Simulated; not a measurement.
# How long does CCSD(T) take for CH4AlBO?

CH4AlBO (SMILES B=C[O][AlH2]) has 8 atoms, and is taken here as neutral and with spin multiplicity 1. A run at the CCSD(T)/def2-TZVPP level (191 basis functions) took 42 s, on 2 threads of an Arm Neoverse V2. Every run below took under a minute.

Neighbour distances include: Al–O 1.70 Å, C–O 1.35 Å, B–C 1.39 Å, Al–H 1.57 to 1.58 Å. Single points, run with an electronic-structure code. Settings: def2-TZVPP (191 functions). Each run used 2 threads of an Arm Neoverse V2.
- PBE-D4: 1.9 s; energy −382.69911 hartree
- r²SCAN-D4: 3.9 s; energy −382.90450 hartree
- B3LYP-D4: 2.8 s; energy −383.05717 hartree
- PBE0-D4: 2.8 s; energy −382.73009 hartree, HOMO–LUMO gap 4.13 eV
- ωB97M-V: 8.5 s; energy −382.94013 hartree
- CCSD(T) (8 frozen orbitals): 42 s; energy −382.28780 hartree, correlation energy −0.61926 hartree

On like hardware and at like settings, r²SCAN-D4 took about 2.1 times as long as PBE-D4, ωB97M-V about 4.6 times and CCSD(T) about 22 times.

The CCSD(T) run was launched with `dft run in.yaml --threads 2 --pin off --events-out ev --progress --plain --max-ram 4352MiB`.

Each time is the wall time of a single run on a shared host, where other jobs can slow it. The times of the program are those of a development build of December 2026. Unless noted, its times include a search for a lower state from other starts. Results belong to these settings; their convergence is not shown here.
